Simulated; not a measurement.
The cost of calculations on Hf2NbO2

The system is a crystal of composition Hf2NbO2. A run at the r²SCAN level (5 atoms, 12×12×4 k mesh) took 31 s, on 1 thread of an Intel Xeon at 2.7 GHz. Every run below took under five minutes.

Cell: 5 atoms, space group P-3m1, edges of 3.225, 3.225 and 9.795 Å, angles of 90°, 90° and 120°, 17.64 Å³ per atom. Single points with forces and stress, computed with an electronic-structure code. Settings: a 12×12×4 k mesh; no spin polarisation. Hardware for each run: 1 thread of an Intel Xeon at 2.7 GHz.

Method  Basis        Gap (eV)  Pressure (GPa)  Largest force (eV/Å)  Wall time  Notes
PBE     PAW, 420 eV  none      0.0             0.001                 93 s       also bands on a path, DOS, Bader charges, populations and fields on a grid
r²SCAN  PAW, 500 eV  none      −2.3            0.372                 31 s

No ratio is drawn from the two times, since the runs differ in settings.

The r²SCAN run was launched with:
    dft run input.yaml --threads 1 --pin off --max-ram 2560MiB --backend cpu --events-out ev --progress --plain --runs-dir out

Times are wall-clock times, each measured once on a shared host, where other jobs can slow it. The times of the program are those of a development build of December 2026. Results belong to these settings; their convergence is not shown here.
